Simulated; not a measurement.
# CO2: results and run times by method

The system is a crystal of composition CO2. A relaxation of cell and atoms at the r²SCAN+rVV10 level (3 atoms, 12×12×12 k mesh) took 56 s, on 2 threads of an Arm Neoverse V2. Every run below took under ten minutes.

Starting cell: 3 atoms, space group R-3m, edges of 5.568 Å, angles of 24.3°, 8.57 Å³ per atom. Relaxation of cell and atoms, computed with an electronic-structure code. Further output: fields on a grid. Settings: plane waves to 500 eV with PAW; a 12×12×12 k mesh; no spin polarisation. r²SCAN+rVV10 took 56 s on 2 threads of an Arm Neoverse V2. Result: relaxed volume 7.23 Å³/atom, gap 4.88 eV.

Starting cell: 6 atoms, space group P1, edges of 5.602, 5.590 and 11.173 Å, angles of 24.3°, 24.2° and 24°, 8.59 Å³ per atom. Relaxation of cell and atoms, run with an electronic-structure code. Settings: plane waves to 420 eV with PAW; an 8×8×4 k mesh; no spin polarisation. PBEsol took 6.6 min on 2 threads of an Arm Neoverse V2. Result: relaxed volume 11.99 Å³/atom, gap 5.16 eV.

The r²SCAN+rVV10 run was launched with `dft run input.yaml --threads 2 --pin off --max-ram 2211MiB --backend cpu --events-out ev --progress --plain --runs-dir out`.

Times are wall-clock times, each measured once on a shared host, where other jobs can slow it. The program was a development build of December 2026, and later builds may differ in speed. Gaps are read on the k mesh, which can miss the band edges. The results hold for the settings shown, and need not be converged.
